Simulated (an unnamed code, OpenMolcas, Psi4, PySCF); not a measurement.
# Timings for InH3: PBE, CCSD(T) and more

InH3 (SMILES [InH3]) has 4 atoms, and is taken here as neutral and with spin multiplicity 1. A run at the CCSD(T)/def2-TZVPPD level (107 basis functions) finished in 21 s in the unnamed code, on 2 threads of an Intel Xeon at 2.5 GHz (Skylake/Cascade Lake).

Neighbour distances: In–H 1.72 Å. Single points, run with the unnamed code.

| Method | Basis | Energy (hartree) | Correlation energy (hartree) | HOMO–LUMO gap (eV) | Wall time | Hardware | Notes |
| --- | --- | --- | --- | --- | --- | --- | --- |
| PBE | def2-TZVP (68 functions) | −191.88110 | – | 4.35 | 3.3 s | 1 thread, Arm Neoverse V2 | core potential |
| SVWN5 | def2-TZVP (68 functions) | −191.53922 | – | 4.17 | 2.3 s | 1 thread, Arm Neoverse V2 | core potential |
| r²SCAN | def2-TZVP (68 functions) | −191.95733 | – | 4.99 | 5.4 s | 1 thread, Arm Neoverse V2 | core potential |
| HF | def2-TZVP (68 functions) | −190.91354 | – | 11.49 | 1.6 s | 1 thread, Arm Neoverse V2 | core potential |
| B3LYP | def2-TZVP (68 functions) | −191.96578 | – | 5.80 | 3.3 s | 1 thread, Arm Neoverse V2 | core potential |
| HSE06 | def2-TZVP (68 functions) | −191.88303 | – | 5.52 | 3.6 s | 1 thread, Arm Neoverse V2 | core potential |
| ωB97M-V | def2-TZVP (68 functions) | −191.82436 | – | 9.95 | 20 s | 1 thread, Arm Neoverse V2 | core potential |
| B2PLYP | def2-TZVP (68 functions) | −191.66574 | – | – | 4.5 s | 1 thread, Arm Neoverse V2 | 4 frozen orbitals; core potential |
| MP2 | def2-TZVP (68 functions) | −191.20634 | −0.29280 | – | 1.7 s | 1 thread, Arm Neoverse V2 | 4 frozen orbitals; core potential |
| RPA@PBE0 | def2-TZVP (68 functions) | −191.31738 | −0.41609 | – | 5.4 s | 1 thread, Arm Neoverse V2 | 4 frozen orbitals; core potential |
| CCSD(T) | def2-TZVP (68 functions) | −191.22741 | −0.31387 | – | 5.4 s | 1 thread, Arm Neoverse V2 | 4 frozen orbitals; core potential |
| CCSD(T) | def2-TZVPPD (107 functions) | −191.24043 | −0.32640 | – | 21 s | 2 threads, Intel Xeon at 2.5 GHz (Skylake/Cascade Lake) | 4 frozen orbitals; core potential |
| CCSDT | STO-3G (30 functions) | −5684.63422 | −0.05220 | – | 0.56 s | 1 thread, Arm Neoverse V1 | 18 frozen orbitals |
| CCSDT(Q) | STO-3G (30 functions) | −5684.63425 | −0.05222 | – | 0.61 s | 1 thread, Arm Neoverse V1 | 18 frozen orbitals |
| CCSDTQ | STO-3G (30 functions) | −5684.63426 | −0.05223 | – | 4.5 s | 1 thread, Arm Neoverse V1 | 18 frozen orbitals |
| full CI | STO-3G (30 functions) | −5684.63426 | – | – | 1.2 s | 1 thread, Arm Neoverse V1 | 18 frozen orbitals |

With matching settings and hardware, ωB97M-V/def2-TZVP took about 6.0 times as long as PBE/def2-TZVP, MP2/def2-TZVP about 0.51 times and RPA@PBE0/def2-TZVP about 1.6 times. A ratio under one can come from fewer iterations or a quieter host. No ratio to PBE/def2-TZVP is drawn for some of the others, because of different hardware or settings or possibly different loads on the hosts. MP2/def2-TZVP gives 93 % of the correlation energy of CCSD(T)/def2-TZVP.

The geometry is the same as above. Single points, computed with PySCF 2.14.0. Settings: LANL2DZ (14 functions); core potential. Each one ran with 1 thread of an Intel Xeon Platinum 8259CL (Cascade Lake).

| Method | Energy (hartree) | Correlation energy (hartree) | HOMO–LUMO gap (eV) |
| --- | --- | --- | --- |
| PBE | −3.61037 | – | 4.53 |
| r²SCAN | −3.61345 | – | 5.19 |
| PBE0 | −3.61042 | – | 6.38 |
| B2PLYP | −3.57879 | – | – |
| MP2 | −3.51686 | −0.03934 | – |
| CISD | −3.53276 | −0.05523 | – |
| CCSD(T) | −3.53483 | −0.05731 | – |
| CCSDT(Q) | −3.53519 | −0.05766 | – |

No ratio to PBE is drawn for the higher levels, because of a very short run.

The geometry is the same as above. Single points, run with Psi4 1.11. Settings: core potential.

| Method | Basis | Energy (hartree) | Correlation energy (hartree) | HOMO–LUMO gap (eV) | Hardware | Notes |
| --- | --- | --- | --- | --- | --- | --- |
| PBE | def2-TZVP (68 functions) | −191.88110 | – | 4.35 | 1 thread, Intel Xeon 6975P-C (Granite Rapids) | also forces |
| TPSS | def2-SVPD (56 functions) | −191.81074 | – | 4.72 | 1 thread, Intel Xeon 6975P-C (Granite Rapids) |  |
| TPSSh | def2-TZVP (68 functions) | −191.82741 | – | 5.47 | 1 thread, AMD EPYC 7R43 (Zen 3) | also forces |
| DSD-PBEP86 | def2-TZVP (68 functions) | −191.51395 | – | – | 1 thread, AMD EPYC 7R43 (Zen 3) | 4 frozen orbitals; density fitting for correlation |
| MP3 | def2-TZVP (68 functions) | −191.21197 | −0.29843 | – | 1 thread, AMD EPYC 7R43 (Zen 3) | 4 frozen orbitals |

No ratio to PBE/def2-TZVP is drawn for the higher levels, since the runs differ in hardware or settings.

The geometry is the same as above. Single points, run with OpenMolcas 26.06. Settings: def2-TZVP (68 functions); core potential. Hardware for each run: 1 thread of an Intel Xeon Platinum 8375C (Ice Lake).

| Method | Energy (hartree) | Correlation energy (hartree) | HOMO–LUMO gap (eV) | Notes |
| --- | --- | --- | --- | --- |
| PBE | −191.88110 | – | 4.35 | also forces |
| r²SCAN | −191.95723 | – | 4.99 | also forces |
| HF | −190.91354 | – | 11.49 | also forces |
| B3LYP | −191.96578 | – | 5.80 | also forces |
| B2PLYP | −191.66574 | – | – | 4 frozen orbitals |
| MP2 | −191.20634 | −0.29280 | – | 4 frozen orbitals |
| CCSD(T) | −191.22741 | −0.31387 | – | 4 frozen orbitals |

MP2 gives 93 % of the correlation energy of CCSD(T).

The CCSD(T)/def2-TZVPPD run was launched with `dft run input.yaml --threads 2 --pin off --max-ram 5400MiB --backend cpu --events-out ev --progress --plain --runs-dir out`.

Each time is the wall time of a single run on a host shared with other jobs, which makes it rough. The times of the unnamed code are those of a development build of December 2026. Unless noted, its times include a search for a lower state from other starts. The results hold for the settings shown, and need not be converged.
